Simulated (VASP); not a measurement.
# HoIn: results and run times by method

The system is a crystal of composition HoIn. A run at the r²SCAN level (2 atoms, 4×4×4 shifted k mesh) took 96 s in VASP, with 1 MPI rank on an Intel Xeon Platinum 8488C (Sapphire Rapids).

Cell: 2 atoms, space group Pm-3m, edges of 3.774 Å, angles of 90°, 26.88 Å³ per atom. Single points with populations, computed with VASP 6.6.1. Settings: spin-polarised.

| Method | Basis | k mesh | Gap (eV) | Pressure (GPa) | Net moment (μB) | Wall time | Hardware | Notes |
| --- | --- | --- | --- | --- | --- | --- | --- | --- |
| LDA | PAW (Ho, In_d), 600 eV | 11×11×11 | none | −3.7 | 3.43 | 2.8 min | 1 MPI rank, AMD EPYC 9R14 (Zen 4) |  |
| PBE+U | PAW (Ho, In_d), 600 eV | 8×8×8 | none | 4.3 | 3.15 | 3.2 min | 1 MPI rank, AMD EPYC 7R13 (Zen 3) | U = 6 eV on Ho |
| r²SCAN | PAW (Ho, In_d), 800 eV | 4×4×4 shifted | none | 1.6 | 3.52 | 96 s | 1 MPI rank, Intel Xeon Platinum 8488C (Sapphire Rapids) | also fields on a grid |

No ratio to PBE+U is drawn for r²SCAN, since the runs differ in hardware and settings. The time of r²SCAN includes a first step with PBE, which took 38 s.

Each step of the r²SCAN run was launched with `mpirun -np 1 vasp_std > vasp.out`.

Times are wall-clock times, each measured once on a shared host, where other jobs can slow it. Some runs may not have reached the lowest state. The results hold for the settings shown, and need not be converged.
